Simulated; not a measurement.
CH7LiN2Si: results and run times by method

CH7LiN2Si has 12 atoms, and is taken here as neutral and with spin multiplicity 1. A run at the CCSD(T)/def2-SVP level (104 basis functions) needed 8.1 s, on 2 threads of an Arm Neoverse V1. Every run below took under ten seconds.

Neighbour distances include: Si–N 1.69 to 1.74 Å, Si–C 1.89 Å, Li–Si 2.48 Å, Li–N 1.76 Å. Single points, run with an electronic-structure code. Each one ran with 2 threads of an Arm Neoverse V1.

Method   Basis                       Energy (hartree)  Correlation energy (hartree)  HOMO–LUMO gap (eV)  Dipole (D)  Wall time  Notes
PBE0     def2-TZVPD (234 functions)  −448.67996        –                             5.08                3.60        8.1 s      also forces
MP2      def2-TZVPP (252 functions)  −448.16921        −0.78346                      –                   –           5.4 s      8 frozen orbitals
CCSD(T)  def2-SVP (104 functions)    −447.75487        −0.66533                      –                   –           8.1 s      8 frozen orbitals

No ratio to PBE0/def2-TZVPD is drawn for MP2/def2-TZVPP or CCSD(T)/def2-SVP, since the runs differ in settings.

The CCSD(T)/def2-SVP run was launched with:
    dft run input.yaml --threads 2 --pin off --max-ram 4350MiB --events-out events.jsonl --progress --plain --runs-dir runs

Times are wall-clock times, each measured once on a shared host, where other jobs can slow it. The program was a development build of December 2026, and later builds may differ in speed. Unless noted, its times include a search for a lower state from other starts. The results hold for the settings shown, and need not be converged.
